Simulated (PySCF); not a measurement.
# What KT3 and PBE0 cost for C4H6BN

C4H6BN (SMILES [BH3-][N+]#CCC#C) has 12 atoms, and is taken here as neutral and with spin multiplicity 1. An NMR calculation at the PBE0/pcSseg-1 level (132 basis functions) finished in 15 s in PySCF, on 1 thread of an Arm Neoverse V1. Every run below took under a minute.

Neighbour distances include: C–N 1.15 Å, B–N 1.46 Å, C–C 1.20 to 1.46 Å, C–H 1.05 to 1.10 Å. NMR calculations, run with PySCF 2.14.0 (with in-house routines). Settings: pcSseg-1 (132 functions); density fitting. Hardware for each run: 1 thread of an Arm Neoverse V1.
- KT3 (continuum solvent, water): 8.3 s; mean C shielding 121.0 ppm, mean H shielding 29.16 ppm, HOMO–LUMO gap 5.47 eV
- PBE0 (also field gradients and fields on a grid): 15 s; mean C shielding 117.9 ppm, mean H shielding 29.25 ppm, HOMO–LUMO gap 6.94 eV

No cost ratio is given, since the runs differ in settings.

Each time is the wall time of a single run on a host shared with other jobs, which makes it rough. The results hold for the settings shown, and need not be converged.
